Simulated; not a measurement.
# Timings for C3H4O3Sn: BLYP, CCSD(T) and more

C3H4O3Sn (SMILES [OH][Sn-]1[O]C=CC=[O+]1) has 11 atoms, and is taken here as neutral and with spin multiplicity 1. A run at the CCSD(T)/def2-SVP level (130 basis functions) took 7.5 s, on 4 threads of an Intel Xeon 6975P-C (Granite Rapids). Every run below took under ten seconds.

Neighbour distances include: Sn–O 1.99 to 2.17 Å, C–O 1.26 Å, C–C 1.39 Å, O–H 0.96 Å. Single points, run with an electronic-structure code. Settings: core potential. Each one ran with 4 threads of an Intel Xeon 6975P-C (Granite Rapids).

| Method | Basis | Energy (hartree) | Correlation energy (hartree) | HOMO–LUMO gap (eV) | Dipole (D) | Wall time | Notes |
| --- | --- | --- | --- | --- | --- | --- | --- |
| BLYP-D4 | def2-TZVPP (292 functions) | −556.82125 | – | 3.13 | – | 1.8 s |  |
| revPBE-D4 | def2-TZVPP (292 functions) | −556.89016 | – | 3.12 | – | 1.8 s |  |
| B97M-V | def2-TZVPP (292 functions) | −556.84915 | – | 3.48 | – | 6.5 s |  |
| r²SCAN-D4 | def2-TZVPP (292 functions) | −556.82274 | – | 3.47 | 0.88 | 3.4 s | also forces |
| HSE06-D4 | def2-TZVPP (292 functions) | −556.52596 | – | 4.33 | – | 3.0 s |  |
| PBE0-D4 | def2-TZVPP (292 functions) | −556.54426 | – | 5.11 | – | 2.7 s |  |
| r²SCAN0-D4 | def2-TZVPP (292 functions) | −556.73548 | – | 5.37 | – | 3.8 s |  |
| B2PLYP | def2-TZVPP (292 functions) | −556.46232 | – | – | – | 5.5 s | 10 frozen orbitals |
| MP2 | def2-TZVPP (292 functions) | −555.55888 | −1.48073 | – | – | 4.0 s | 10 frozen orbitals |
| RPA@PBE | def2-TZVPP (292 functions) | −556.21327 | −2.23596 | – | – | 8.0 s | 10 frozen orbitals |
| CCSD(T) | def2-SVP (130 functions) | −554.75399 | −1.09815 | – | – | 7.5 s | 10 frozen orbitals |

With matching settings and hardware, B2PLYP/def2-TZVPP took about 3.1 times as long as BLYP-D4/def2-TZVPP, MP2/def2-TZVPP about 2.3 times and RPA@PBE/def2-TZVPP about 4.6 times. No ratio to BLYP-D4/def2-TZVPP is drawn for r²SCAN-D4/def2-TZVPP or CCSD(T)/def2-SVP, since the runs differ in settings.

The CCSD(T)/def2-SVP run was launched with `dft run in.yaml --threads 4 --pin off --events-out ev --progress --plain --max-ram 11315MiB`.

Times are wall-clock times, each measured once on a host shared with other jobs, which makes it rough. The times of the program are those of a development build of December 2026. Unless noted, its times include a search for a lower state from other starts. The results hold for the settings shown, and need not be converged.
